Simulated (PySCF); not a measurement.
# C4H5F2S at 2 levels of theory: results, times and hardware

C4H5F2S (SMILES C=C([S-])CC(F)F) has 12 atoms, and is taken here with a charge of −1 and with spin multiplicity 1. An NMR calculation at the LC-ωPBE/STO-3G level (44 basis functions) finished in 4.8 s in PySCF, on 1 thread of an Arm Neoverse V2. Every run below took under a minute.

Neighbour distances: C–S 1.71 Å, C–F 1.36 to 1.38 Å, C–C 1.34 to 1.52 Å, C–H 1.08 to 1.10 Å. NMR calculations, run with PySCF 2.14.0 (with in-house routines). Settings: density fitting. Each one ran with 1 thread of an Arm Neoverse V2.

| Method | Basis | Mean C shielding (ppm) | Mean H shielding (ppm) | HOMO–LUMO gap (eV) | Wall time | Notes |
| --- | --- | --- | --- | --- | --- | --- |
| OPBE | cc-pVDZ (127 functions) | 93.1 | 27.48 | 3.73 | 19 s | also field gradients and a triplet excitation |
| LC-ωPBE | STO-3G (44 functions) | 150.1 | 30.62 | 10.67 | 4.8 s | continuum solvent, tetrahydrofuran |

No cost ratio is given, since the runs differ in settings.

Times are wall-clock times, each measured once on a host shared with other jobs, which makes it rough. Results belong to these settings; their convergence is not shown here.
